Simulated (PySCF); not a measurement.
# NbOClF2: results and run times by method

NbOClF2 (SMILES [O]=[Nb]([F])([F])[Cl]) has 5 atoms, and is taken here as neutral and with spin multiplicity 1. A run at the MP2/STO-3G level (51 basis functions) took 7.2 s in PySCF, on 1 thread of an Intel Xeon at 2.7 GHz. Every run below took under a minute.

Neighbour distances: Nb–Cl 2.28 Å, Nb–F 1.85 Å, Nb–O 1.68 Å. Single points with forces, run with PySCF 2.14.0. Hardware for each run: 1 thread of an Intel Xeon at 2.7 GHz.
- PBE (STO-3G, 51 functions): 18 s; energy −4443.37056 hartree, HOMO–LUMO gap 5.51 eV, dipole 2.54 D
- HF (def2-SVP, 91 functions; core potential): 9.3 s; energy −789.46871 hartree, HOMO–LUMO gap 14.34 eV, dipole 1.45 D
- PBE0 (def2-SVP, 91 functions; core potential): 42 s; energy −791.56249 hartree, HOMO–LUMO gap 7.22 eV, dipole 1.15 D
- MP2 (STO-3G, 51 functions; 22 frozen orbitals): 7.2 s; energy −4441.16580 hartree, correlation energy −0.33530 hartree

On like hardware and at like settings, MP2/STO-3G took about 0.39 times as long as PBE/STO-3G. A ratio under one can come from fewer iterations or a quieter host. No ratio to PBE/STO-3G is drawn for PBE0/def2-SVP, since the runs differ in settings.

The MP2/STO-3G run was launched with `OMP_NUM_THREADS=1 python run.py`.

Each time is the wall time of a single run on a shared host, where other jobs can slow it. The results hold for the settings shown, and need not be converged.
